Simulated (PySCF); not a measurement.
# How long does PBE0 take for C4H4F2O3S?

C4H4F2O3S (SMILES COC1(F)OC(=S)OC1F) has 14 atoms, and is taken here as neutral and with spin multiplicity 1. A run at the PBE0/def2-SVPD level (254 basis functions) needed 44 s in PySCF, on 1 thread of an Arm Neoverse N1. Every run below took under a minute.

Neighbour distances include: C–S 1.61 Å, C–F 1.34 Å, C–O 1.34 to 1.42 Å, C–C 1.54 Å. Single points, run with PySCF 2.14.0 (with in-house routines). Settings: density fitting. Each run used 1 thread of an Arm Neoverse N1.

| Method | Basis | Energy (hartree) | HOMO–LUMO gap (eV) | Dipole (D) | Wall time | Notes |
| --- | --- | --- | --- | --- | --- | --- |
| OLYP | 6-31+G* (192 functions) | −978.20976 | 3.59 | 4.03 | 55 s |  |
| PBE0 | def2-SVPD (254 functions) | −977.11961 | 5.78 | 4.83 | 44 s | continuum solvent, chloroform |

No ratio is drawn from the two times, since the runs differ in settings.

Each time is the wall time of a single run on a host shared with other jobs, which makes it rough. The results hold for the settings shown, and need not be converged.
